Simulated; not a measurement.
# How long does r²SCAN take for CH2SSiSn?

CH2SSiSn has 6 atoms, and is taken here as neutral and with spin multiplicity 1. A run at the r²SCAN-D4/def2-SVP level (86 basis functions) finished in 4.8 s, on 1 thread of an Intel Xeon at 2.5 GHz (Skylake/Cascade Lake).

Neighbour distances include: Sn–C 2.21 Å, Si–S 2.14 Å, C–S 1.87 Å, Si–C 1.91 Å. Single points, computed with an electronic-structure code. Each run used 1 thread of an Intel Xeon at 2.5 GHz (Skylake/Cascade Lake).
- r²SCAN-D4 (def2-SVP, 86 functions; no search from other starts; core potential): 4.8 s; energy −940.99297 hartree
- HF (STO-3G, 52 functions): 3.6 s; energy −6680.54277 hartree

No cost ratio is given, since the runs differ in settings.

The r²SCAN-D4/def2-SVP run was launched with `dft run input.yaml --threads 1 --pin off --max-ram 2610MiB --events-out events.jsonl --progress --plain --runs-dir runs`.

Each time is the wall time of a single run on a host shared with other jobs, which makes it rough. The times of the program are those of a development build of December 2026. Unless noted, its times include a search for a lower state from other starts. The results hold for the settings shown, and need not be converged.
